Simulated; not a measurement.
# The cost of calculations on Si20C21H2O2

The system is a slab of composition Si20C21H2O2. A run at the HSE06-D3(BJ) level (45 atoms, 3×2×1 k mesh) needed 2.2 min, on 8 threads of an Intel Xeon 6975P-C (Granite Rapids). Every run below took under five minutes.

Cell: 45 atoms, edges of 6.166, 8.720 and 21.666 Å, angles of 90°. Single points, computed with an electronic-structure code. Settings: a 3×2×1 k mesh; no spin polarisation.

| Method | Basis | Gap (eV) | Largest force (eV/Å) | Wall time | Hardware | Notes |
| --- | --- | --- | --- | --- | --- | --- |
| LDA | PAW, 420 eV | 0.02 | 3.572 | 1.9 s | 1 × NVIDIA H100 + 4 threads, AMD EPYC 7R13 (Zen 3) | also forces |
| PBE | PAW, 420 eV | 0.02 | 3.367 | 2.0 s | 1 × NVIDIA H100 + 4 threads, AMD EPYC 7R13 (Zen 3) | also forces |
| r²SCAN | PAW, 500 eV | 0.11 | 3.830 | 2.7 s | 1 × NVIDIA H100 + 4 threads, AMD EPYC 7R13 (Zen 3) | also forces |
| HSE06-D3(BJ) | PAW, 420 eV | 0.58 | – | 2.2 min | 8 threads, Intel Xeon 6975P-C (Granite Rapids) |  |
| HSE06-D3(BJ) | PAW, 420 eV | 0.58 | – | 12 s | 1 × NVIDIA H100 + 4 threads, AMD EPYC 7R13 (Zen 3) |  |

No ratio to PBE is drawn for r²SCAN, HSE06-D3(BJ) (CPU) or HSE06-D3(BJ) (GPU), since the runs differ in hardware or settings. The gap is 0.56 eV wider with HSE06-D3(BJ) (CPU) than with PBE. The forces show that the atoms are well away from equilibrium.

The HSE06-D3(BJ) (CPU) run was launched with `dft run input.yaml --threads 8 --pin off --max-ram 15360MiB --backend cpu --events-out ev --progress --plain --runs-dir out`.

Times are wall-clock times, each measured once on a shared host, where other jobs can slow it. Other jobs may have used the GPU too. The program was a development build of December 2026, and later builds may differ in speed. Gaps lie between the cell's highest filled and lowest empty level on the k mesh. The results hold for the settings shown, and need not be converged.
